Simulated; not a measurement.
# C4H3BF3NO: results and run times by method

C4H3BF3NO (SMILES Bc1ocnc1C(F)(F)F) has 13 atoms, and is taken here as neutral and with spin multiplicity 3, which need not be its ground state. A run at the PBE0/def2-SVPD level (236 basis functions) needed 35 s, on 2 threads of an Intel Xeon at 2.5 GHz (Skylake/Cascade Lake). Every run below took under a minute.

Neighbour distances include: C–F 1.33 to 1.34 Å, C–O 1.33 to 1.39 Å, C–N 1.31 to 1.36 Å, C–C 1.39 to 1.51 Å. Single point, computed with an electronic-structure code. Settings: def2-SVPD (236 functions); unrestricted. PBE0 took 35 s on 2 threads of an Intel Xeon at 2.5 GHz (Skylake/Cascade Lake). Result: energy −607.39210 hartree.

Another geometry was used too. Neighbour distances include: C–F 1.33 to 1.35 Å, C–O 1.32 to 1.36 Å, C–N 1.30 to 1.36 Å, C–C 1.39 to 1.49 Å. Single point, run with an electronic-structure code. Settings: def2-SVP (155 functions); unrestricted; no search from other starts. r²SCAN-D4 took 14 s on 2 threads of an Intel Xeon at 2.5 GHz (Skylake/Cascade Lake). Result: energy −607.69597 hartree.

The PBE0/def2-SVPD run was launched with `dft run input.yaml --threads 2 --pin off --max-ram 5220MiB --events-out events.jsonl --progress --plain --runs-dir runs`.

Times are wall-clock times, each measured once on a shared host, where other jobs can slow it. The program was a development build of December 2026, and later builds may differ in speed. Unless noted, its times include a search for a lower state from other starts. The results hold for the settings shown, and need not be converged.
